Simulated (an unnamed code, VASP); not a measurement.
# The cost of calculations on PtPd2P2

The system is a crystal of composition PtPd2P2. A relaxation of cell and atoms at the r²SCAN+rVV10 level (10 atoms, 4×4×6 k mesh) needed 4.4 h in VASP, with 1 MPI rank on an Intel Xeon.

Starting cell: 10 atoms, space group Cc, edges of 5.965, 5.965 and 5.391 Å, angles of 112.7°, 112.7° and 62.8°, 15.22 Å³ per atom. Relaxation of cell and atoms, computed with VASP 6.6.1. Settings: plane waves to 550 eV with PAW (P, Pd, Pt); a 4×4×6 k mesh; no spin polarisation. r²SCAN+rVV10 took 4.4 h with 1 MPI rank on an Intel Xeon. Result: relaxed volume 15.51 Å³/atom, no gap.

The time of r²SCAN+rVV10 includes a first relaxation with PBE, which took 43 min.

Starting cell: 10 atoms, space group Cc, edges of 6.473, 6.473 and 6.819 Å, angles of 117.8°, 117.8° and 57°, 20.31 Å³ per atom. Relaxation of cell and atoms, run with the unnamed code. Settings: plane waves to 420 eV with PAW; a 4×4×4 k mesh; no spin polarisation. PBEsol result: relaxed volume 15.22 Å³/atom, no gap.

Each step of the r²SCAN+rVV10 run was launched with `mpirun -np 1 vasp_std > vasp.out`.

Times are wall-clock times, each measured once on a host shared with other jobs, which makes it rough. The results hold for the settings shown, and need not be converged.
